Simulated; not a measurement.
# Ba8ZrSn7O24: results and run times by method

The system is a periodic cell of composition Ba8ZrSn7O24. A run at the HSE06 level (40 atoms, 1×1×1 shifted k mesh) finished in 20 s, on one NVIDIA H100 GPU and 2 threads of an AMD EPYC 7R13 (Zen 3). Every run below took under a minute.

Cell: 40 atoms, edges of 8.258 Å, angles of 90°, 14.08 Å³ per atom. Single point with forces, populations and analysis of states, computed with an electronic-structure code. Settings: plane waves to 420 eV with PAW; a 1×1×1 shifted k mesh; no spin polarisation; symmetry off. HSE06 took 20 s on one NVIDIA H100 GPU and 2 threads of an AMD EPYC 7R13 (Zen 3). Result: gap 4.75 eV, largest force 0.177 eV/Å.

Starting cell: 40 atoms, edges of 8.258 Å, angles of 90°, 14.08 Å³ per atom. Its atoms' positions may differ from those above. Relaxation of the atoms and part of the cell, computed with an electronic-structure code. Further output: populations and fields on a grid. Settings: plane waves to 420 eV with PAW; a 1×1×1 shifted k mesh; no spin polarisation; symmetry off. PBEsol took 18 s on one NVIDIA H100 GPU and 2 threads of an AMD EPYC 7R13 (Zen 3). Result: relaxed volume 14.08 Å³/atom, gap 3.01 eV.

The HSE06 run was launched with `dft run in.yaml --threads 2 --pin off --max-ram 30400MiB --runs-dir r --events-out ev --progress --plain --backend cuda --devices 0, --max-vram 18GiB`.

Each time is the wall time of a single run on a host shared with other jobs, which makes it rough. Other jobs may have used the GPU too. The program was a development build of December 2026, and later builds may differ in speed. Gaps are read on the k mesh, which can miss the band edges. The 1×1×1 mesh is coarse, and a denser one would cost more. The results hold for the settings shown, and need not be converged.
